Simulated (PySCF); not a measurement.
# What PBE and B3LYP cost for B2SiH6O2

B2SiH6O2 (SMILES BOBO[SiH3]) has 11 atoms, and is taken here as neutral and with spin multiplicity 1. An NMR calculation at the B3LYP/pcSseg-2 level (271 basis functions) finished in 21 s in PySCF, on 1 thread of an Arm Neoverse V2.

Neighbour distances: Si–O 1.68 Å, B–O 1.33 to 1.35 Å, Si–H 1.49 Å, B–H 1.21 Å. NMR calculations, computed with PySCF 2.14.0 (with in-house routines). Settings: pcSseg-2 (271 functions); density fitting. Each run used 1 thread of an Arm Neoverse V2.
- BP86: 31 s; mean H shielding 26.00 ppm, HOMO–LUMO gap 5.34 eV
- PBE: 29 s; mean H shielding 25.92 ppm, HOMO–LUMO gap 5.26 eV
- B3LYP: 21 s; mean H shielding 26.37 ppm, HOMO–LUMO gap 7.23 eV
- BHandHLYP: 21 s; mean H shielding 26.62 ppm, HOMO–LUMO gap 10.01 eV
- PBE0: 22 s; mean H shielding 26.16 ppm, HOMO–LUMO gap 7.67 eV

With matching settings and hardware, PBE0 took about 0.74 times as long as PBE. A ratio under one can come from fewer iterations or a quieter host. No ratio to PBE is drawn for BHandHLYP, because of possibly different loads on the hosts.

Each time is the wall time of a single run on a shared host, where other jobs can slow it. The results hold for the settings shown, and need not be converged.
